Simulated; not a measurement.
# What PBE and r²SCAN cost for ScF3

The system is a crystal of composition ScF3. A run at the r²SCAN level (8 atoms, 4×6×6 k mesh) took 36 s, on 1 thread of an Arm Neoverse V1. Every run below took under five minutes.

Cell: 8 atoms, space group Ama2, edges of 5.921, 4.459 and 4.459 Å, angles of 113.6°, 90° and 90°, 13.49 Å³ per atom. Single points with forces and stress, computed with an electronic-structure code. Settings: a 4×6×6 k mesh; no spin polarisation. Each run used 1 thread of an Arm Neoverse V1.
- PBE (plane waves to 420 eV with PAW; also bands on a path, DOS, Bader charges, populations and fields on a grid): 3.0 min; gap 5.77 eV, pressure 0.0 GPa, largest force 0.001 eV/Å
- r²SCAN (plane waves to 500 eV with PAW): 36 s; gap 6.43 eV, pressure −3.3 GPa, largest force 0.100 eV/Å

No ratio is drawn from the two times, since the runs differ in settings.

The r²SCAN run was launched with `dft run input.yaml --threads 1 --pin off --max-ram 2560MiB --backend cpu --events-out ev --progress --plain --runs-dir out`.

Times are wall-clock times, each measured once on a host shared with other jobs, which makes it rough. The program was a development build of December 2026, and later builds may differ in speed. Gaps are read on the k mesh, which can miss the band edges. The results hold for the settings shown, and need not be converged.
